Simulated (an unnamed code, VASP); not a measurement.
# What r²SCAN cost for Cd2SiS4

The system is a crystal of composition Cd2SiS4. A relaxation of cell and atoms at the r²SCAN+rVV10 level (7 atoms, 4×4×6 k mesh) took 35 min in VASP, with 1 MPI rank on an Intel Xeon (Emerald Rapids).

Starting cell: 7 atoms, space group P4/mmm, edges of 6.426, 6.426 and 3.513 Å, angles of 90°, 20.73 Å³ per atom. Relaxation of cell and atoms, run with VASP 6.6.1. Settings: plane waves to 550 eV with PAW (Cd, S, Si); a 4×4×6 k mesh; no spin polarisation. r²SCAN+rVV10 took 35 min with 1 MPI rank on an Intel Xeon (Emerald Rapids). Result: relaxed volume 21.36 Å³/atom, no gap.

The time of r²SCAN+rVV10 includes a first relaxation with PBE, which took 6.0 min.

Starting cell: 7 atoms, space group P1, edges of 6.402, 6.470 and 3.575 Å, angles of 90.9°, 90.4° and 90.2°, 21.15 Å³ per atom. Relaxation of cell and atoms, computed with the unnamed code. Settings: plane waves to 420 eV with PAW; a 4×4×6 k mesh; no spin polarisation; PBEsol. Result: relaxed volume 23.23 Å³/atom, gap 2.07 eV.

Each step of the r²SCAN+rVV10 run was launched with `mpirun -np 1 vasp_std > vasp.out`.

Times are wall-clock times, each measured once on a shared host, where other jobs can slow it. The unnamed code was a development build of December 2026. Gaps are read on the k mesh, which can miss the band edges. Results belong to these settings; their convergence is not shown here.
